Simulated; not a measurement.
ZrH2O2I2 at 2 levels of theory: results, times and hardware

ZrH2O2I2 has 7 atoms, and is taken here as neutral and with spin multiplicity 1. A run at the r²SCAN-D4/def2-SVP level (121 basis functions) needed 3.9 s, on 2 threads of an Arm Neoverse V1.

Neighbour distances include: Zr–I 2.82 Å, Zr–O 1.89 to 2.30 Å, O–O 1.45 Å, Zr–H 1.74 Å. Single points, run with an electronic-structure code. Hardware for each run: 2 threads of an Arm Neoverse V1.

Method     Basis                     Energy (hartree)  HOMO–LUMO gap (eV)  Wall time  Notes
r²SCAN-D4  def2-SVP (121 functions)  −794.23154        3.10                3.9 s      no search from other starts; core potential
HF         STO-3G (93 functions)     −17353.67369      –                   2.7 s

No ratio is drawn from the two times, since the runs differ in settings.

The r²SCAN-D4/def2-SVP run was launched with:
    dft run input.yaml --threads 2 --pin off --max-ram 5220MiB --events-out events.jsonl --progress --plain --runs-dir runs

Times are wall-clock times, each measured once on a host shared with other jobs, which makes it rough. The times of the program are those of a development build of December 2026. Unless noted, its times include a search for a lower state from other starts. Results belong to these settings; their convergence is not shown here.
